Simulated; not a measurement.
# MgSi2H6O2 at 2 levels of theory: results, times and hardware

MgSi2H6O2 (SMILES [SiH3][O][Mg][O][SiH3]) has 11 atoms, and is taken here as neutral and with spin multiplicity 3, which need not be its ground state. A run at the revPBE0/def2-TZVP level (204 basis functions) took 97 s, on 4 threads of an Arm Neoverse V2. Every run below took under five minutes.

Neighbour distances: Si–O 1.61 Å, Mg–O 1.78 Å, Si–H 1.49 Å. Single points, computed with an electronic-structure code. Settings: unrestricted. Each one ran with 4 threads of an Arm Neoverse V2.
- LDA (def2-TZVPP, 262 functions; also forces): 30 s; energy −928.81952 hartree, dipole 0.52 D
- revPBE0 (def2-TZVP, 204 functions): 97 s; energy −932.94783 hartree

No cost ratio is given, since the runs differ in settings.

The revPBE0/def2-TZVP run was launched with `dft run in.yaml --threads 4 --pin off --events-out ev --progress --plain --max-ram 10444MiB`.

Times are wall-clock times, each measured once on a host shared with other jobs, which makes it rough. The times of the program are those of a development build of December 2026. Unless noted, its times include a search for a lower state from other starts. The results hold for the settings shown, and need not be converged.
